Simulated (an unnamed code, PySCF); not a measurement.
AlHSBr2: results and run times by method

AlHSBr2 (SMILES [SH][Al]([Br])[Br]) has 5 atoms, and is taken here as neutral and with spin multiplicity 1. A run at the CCSD(T)/def2-TZVPP level (194 basis functions) took 66 s in the unnamed code, on 4 threads of an Arm Neoverse V2.

Neighbour distances: Al–Br 2.23 to 2.24 Å, Al–S 2.16 Å, S–H 1.35 Å. Single points, computed with the unnamed code. Each run used 4 threads of an Arm Neoverse V2.

Method     Basis                       Energy (hartree)  Correlation energy (hartree)  HOMO–LUMO gap (eV)  Dipole (D)  Wall time  Notes
BLYP-D4    def2-TZVPP (194 functions)  −5789.80446       –                             4.84                –           1.5 s
revPBE-D4  def2-TZVPP (194 functions)  −5789.18488       –                             5.02                –           1.5 s
B97M-V     def2-TZVPP (194 functions)  −5788.66034       –                             5.66                –           6.0 s
r²SCAN-D4  def2-TZVPP (194 functions)  −5789.66646       –                             5.63                0.96        3.9 s      also forces
HSE06-D4   def2-TZVPP (194 functions)  −5788.89877       –                             6.21                –           2.9 s
PBE0-D4    def2-TZVPP (194 functions)  −5788.90315       –                             6.98                –           2.7 s
ωB97X-V    def2-TZVPP (194 functions)  −5789.17218       –                             11.33               –           6.5 s
PBE-QIDH   def2-TZVPP (194 functions)  −5788.10950       –                             –                   –           4.4 s      28 frozen orbitals
MP2        def2-QZVPP (348 functions)  −5786.65196       −1.44916                      –                   –           11 s       28 frozen orbitals
RPA@PBE    def2-TZVPP (194 functions)  −5786.25290       −1.22191                      –                   –           2.9 s      28 frozen orbitals
CCSD(T)    def2-TZVPP (194 functions)  −5785.93668       −0.85028                      –                   –           66 s       28 frozen orbitals

At the same numerical settings on the same kind of machine, PBE-QIDH/def2-TZVPP took about 2.9 times as long as BLYP-D4/def2-TZVPP, RPA@PBE/def2-TZVPP about 1.9 times and CCSD(T)/def2-TZVPP about 44 times. No ratio to BLYP-D4/def2-TZVPP is drawn for r²SCAN-D4/def2-TZVPP or MP2/def2-QZVPP, since the runs differ in settings.

Another geometry was used too. Neighbour distances: Al–Br 2.24 Å, Al–S 2.16 Å, S–H 1.35 Å. Single points, computed with PySCF 2.14.0. Settings: def2-TZVPP (194 functions); density fitting. Each run used 2 threads of an Intel Xeon 6975P-C (Granite Rapids).

Method     Energy (hartree)  Correlation energy (hartree)  HOMO–LUMO gap (eV)  Dipole (D)  Notes
PBE-D4     −5788.66705       –                             4.94                0.93
r²SCAN-D4  −5789.66624       –                             5.63                0.97
ωB97M-V    −5789.42398       –                             10.89               0.96
PBE-QIDH   −5788.02700       –                             –                   –           38 frozen orbitals
MP2        −5785.64798       −0.56175                      –                   –           38 frozen orbitals
CCSD(T)    −5785.72302       −0.63679                      –                   –           38 frozen orbitals

MP2 gives 88 % of the correlation energy of CCSD(T).

The CCSD(T)/def2-TZVPP (unnamed code) run was launched with:
    dft run in.yaml --threads 4 --pin off --events-out ev --progress --plain --max-ram 10444MiB

Times are wall-clock times, each measured once on a host shared with other jobs, which makes it rough. The times of the unnamed code are those of a development build of December 2026. Unless noted, its times include a search for a lower state from other starts. The results hold for the settings shown, and need not be converged.
